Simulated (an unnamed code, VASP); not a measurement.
# The cost of calculations on CeNiSi2

The system is a crystal of composition CeNiSi2. A run at the r²SCAN level (8 atoms, 5×5×5 k mesh) finished in 25 min in VASP, with 1 MPI rank on an Intel Xeon (Emerald Rapids).

Starting cell: 8 atoms, space group Cmcm, edges of 4.146, 8.451 and 4.108 Å, angles of 90°, 90° and 75.8°, 17.44 Å³ per atom. Relaxation of cell and atoms, run with the unnamed code. Settings: plane waves to 420 eV with PAW; a 5×5×5 k mesh; no spin polarisation; PBE. Result: relaxed volume 17.06 Å³/atom, no gap.

Another cell: 8 atoms, space group Cmcm, edges of 4.137, 8.433 and 4.099 Å, angles of 90°, 90° and 75.8°, 17.33 Å³ per atom. Single point with forces, stress and fields on a grid, computed with VASP 6.6.1. Settings: plane waves to 800 eV with PAW (Ce, Ni, Si); a 5×5×5 k mesh; no spin polarisation. r²SCAN took 25 min with 1 MPI rank on an Intel Xeon (Emerald Rapids). Result: no gap, pressure −3.1 GPa, largest force 0.553 eV/Å.

The forces show that the atoms are well away from equilibrium. The time of r²SCAN includes a first step with PBE, which took 6.0 min.

Each step of the r²SCAN run was launched with `mpirun -np 1 vasp_std > vasp.out`.

Each time is the wall time of a single run on a shared host, where other jobs can slow it. The unnamed code was a development build of December 2026. The results hold for the settings shown, and need not be converged.
